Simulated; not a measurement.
# Timings for C12H24O18Sn6: PBE, PBE0 and more

C12H24O18Sn6 has 60 atoms, and is taken here with a charge of −1 and with spin multiplicity 2. A run at the PBE0-D4/def2-SVP level (696 basis functions) finished in 19 s, on one NVIDIA H100 GPU and 4 threads of an AMD EPYC 7R13 (Zen 3).

Neighbour distances include: Sn–Sn 3.25 Å, Sn–O 2.11 to 2.20 Å, Sn–C 2.13 Å, C–O 1.26 Å. Single points, run with an electronic-structure code. Settings: def2-SVP (696 functions); unrestricted; no search from other starts; density fitting; core potential. Each one ran with one NVIDIA H100 GPU and 4 threads of an AMD EPYC 7R13 (Zen 3).

| Method | Energy (hartree) | Wall time | Notes |
| --- | --- | --- | --- |
| LDA | −3094.99776 | 11 s | started from an earlier run |
| PBE-D4 | −3108.93782 | 16 s | started from an earlier run |
| PBE0-D4 | −3108.97221 | 19 s |  |

No ratio to PBE-D4 is drawn for PBE0-D4, since the runs differ in settings. The highest filled level lies above zero in at least one run, where the extra charge is then held only by the finite basis.

The PBE0-D4 run was launched with `dft run in.yaml --threads 4 --pin off --events-out ev --progress --plain --max-ram 66560MiB --backend cuda --devices 0, --max-vram 37GiB`.

Each time is the wall time of a single run on a host shared with other jobs, which makes it rough. Other jobs may have used the GPU too. The times of the program are those of a development build of December 2026. The results hold for the settings shown, and need not be converged.
